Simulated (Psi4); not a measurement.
The cost of calculations on SbClF2

SbClF2 has 4 atoms, and is taken here with a charge of +1 and with spin multiplicity 2. A run at the r²SCAN/def2-SVPD level (105 basis functions) took 38 s in Psi4, on 1 thread of an Intel Xeon 6975P-C (Granite Rapids).

Neighbour distances: Sb–Cl 2.32 Å, Sb–F 1.89 Å. Single points with forces, computed with Psi4 1.11. Settings: def2-SVPD (105 functions); unrestricted; core potential. Each run used 1 thread of an Intel Xeon 6975P-C (Granite Rapids).

Method  Energy (hartree)  Wall time
PBE     −899.16935        21 s
SVWN5   −896.43906        15 s
TPSS    −899.48216        43 s
r²SCAN  −899.51615        38 s

With matching settings and hardware, r²SCAN took about 2.5 times as long as SVWN5.

The r²SCAN run was launched with:
    python clf2sb.py

Each time is the wall time of a single run on a shared host, where other jobs can slow it. Results belong to these settings; their convergence is not shown here.
